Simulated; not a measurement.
# What HF and r²SCAN cost for AlSi2ClF

AlSi2ClF (SMILES [F][Al+][Si]#[Si]Cl) has 5 atoms, and is taken here with a charge of +1 and with spin multiplicity 1. A run at the r²SCAN-D4/def2-SVP level (86 basis functions) took 4.5 s, on 1 thread of an AMD EPYC 7R43 (Zen 3).

Neighbour distances: Si–Cl 2.01 Å, Si–Si 2.26 Å, Al–Si 2.57 Å, Al–F 1.65 Å. Single points, computed with an electronic-structure code. Each run used 1 thread of an AMD EPYC 7R43 (Zen 3).
- r²SCAN-D4 (def2-SVP, 86 functions; no search from other starts): 4.5 s; energy −1380.49117 hartree
- HF (STO-3G, 41 functions): 1.1 s; energy −1362.54801 hartree

No cost ratio is given, since the runs differ in settings.

The r²SCAN-D4/def2-SVP run was launched with `dft run input.yaml --threads 1 --pin off --max-ram 2610MiB --events-out events.jsonl --progress --plain --runs-dir runs`.

Each time is the wall time of a single run on a host shared with other jobs, which makes it rough. The times of the program are those of a development build of December 2026. Unless noted, its times include a search for a lower state from other starts. Results belong to these settings; their convergence is not shown here.
